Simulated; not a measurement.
# The cost of calculations on C2H6GaNO3

C2H6GaNO3 (SMILES N.[H][O+]=C[C](=O)[Ga-2]=[O+][H]) has 13 atoms, and is taken here as neutral and with spin multiplicity 1. A run at the r²SCAN-D4/def2-SVP level (146 basis functions) needed 1.9 s, on 2 threads of an Intel Xeon 6975P-C (Granite Rapids). Every run below took under ten seconds.

Neighbour distances include: Ga–O 1.73 Å, Ga–C 2.34 Å, C–O 1.20 to 1.41 Å, C–C 1.32 Å. No bond of normal length joins C2H3GaO3 and NH3, which come within 2.28 Å. Single points, run with an electronic-structure code. Each run used 2 threads of an Intel Xeon 6975P-C (Granite Rapids).
- r²SCAN-D4 (def2-SVP, 146 functions; no search from other starts): 1.9 s; energy −2284.35818 hartree, HOMO–LUMO gap 2.95 eV
- HF (STO-3G, 54 functions): 0.48 s; energy −2254.26444 hartree

No ratio is drawn from the two times, since the runs differ in settings.

The r²SCAN-D4/def2-SVP run was launched with `dft run input.yaml --threads 2 --pin off --max-ram 6090MiB --events-out events.jsonl --progress --plain --runs-dir runs`.

Times are wall-clock times, each measured once on a shared host, where other jobs can slow it. The program was a development build of December 2026, and later builds may differ in speed. Unless noted, its times include a search for a lower state from other starts. Results belong to these settings; their convergence is not shown here.
